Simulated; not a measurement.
# What HF and r²SCAN cost for C2H8FInO

C2H8FInO (SMILES CC[OH+][InH2-][F]) has 13 atoms, and is taken here as neutral and with spin multiplicity 1. A run at the r²SCAN-D4/def2-SVP level (122 basis functions) needed 2.7 s, on 2 threads of an Arm Neoverse V1. Every run below took under ten seconds.

Neighbour distances include: In–F 1.99 Å, In–O 2.36 Å, C–O 1.42 Å, C–C 1.52 Å. Single points, run with an electronic-structure code. Each one ran with 2 threads of an Arm Neoverse V1.
- r²SCAN-D4 (def2-SVP, 122 functions; no search from other starts; core potential): 2.7 s; energy −445.98213 hartree, HOMO–LUMO gap 6.23 eV
- HF (STO-3G, 55 functions): 0.54 s; energy −5934.23634 hartree

No cost ratio is given, since the runs differ in settings.

The r²SCAN-D4/def2-SVP run was launched with `dft run input.yaml --threads 2 --pin off --max-ram 5220MiB --events-out events.jsonl --progress --plain --runs-dir runs`.

Times are wall-clock times, each measured once on a host shared with other jobs, which makes it rough. The times of the program are those of a development build of December 2026. Unless noted, its times include a search for a lower state from other starts. The results hold for the settings shown, and need not be converged.
